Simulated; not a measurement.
# What PBEsol and HSE06 cost for BeZr32O64

The system is a supercell of composition BeZr32O64 with a charge of +1 per cell. A run at the HSE06 level (97 atoms, 1×1×1 shifted k mesh) needed 1.8 min, on one NVIDIA GB300 GPU and 8 threads of an Arm Neoverse V2.

Cell: 97 atoms, edges of 10.256, 10.423 and 10.590 Å, angles of 90°, 99.6° and 90°, 11.51 Å³ per atom. Single point with forces, populations and analysis of states, computed with an electronic-structure code. Settings: plane waves to 420 eV with PAW; a 1×1×1 shifted k mesh; spin-polarised; symmetry off. HSE06 took 1.8 min on one NVIDIA GB300 GPU and 8 threads of an Arm Neoverse V2. Result: gap 0.83 eV, largest force 0.389 eV/Å, net moment 1.00 μB.

Starting cell: 97 atoms, edges of 10.256, 10.423 and 10.590 Å, angles of 90°, 99.6° and 90°, 11.51 Å³ per atom. Its atoms' positions may differ from those above. Relaxation of the atoms, computed with an electronic-structure code. Further output: populations. Settings: plane waves to 420 eV with PAW; a 1×1×1 shifted k mesh; spin-polarised; symmetry off. PBEsol took 21 s on one NVIDIA GB300 GPU and 8 threads of an Arm Neoverse V2. Result: gap 0.26 eV, net moment 1.00 μB.

The HSE06 run was launched with `dft run in.yaml --threads 8 --pin off --max-ram 118750MiB --runs-dir r --events-out ev --progress --plain --backend cuda --devices 0,`.

Times are wall-clock times, each measured once on a host shared with other jobs, which makes it rough. Other jobs may have used the GPU too. The program was a development build of December 2026, and later builds may differ in speed. With spin, its times can include a search for a lower state. Gaps lie between the cell's highest filled and lowest empty level on the k mesh. Results belong to these settings; their convergence is not shown here.
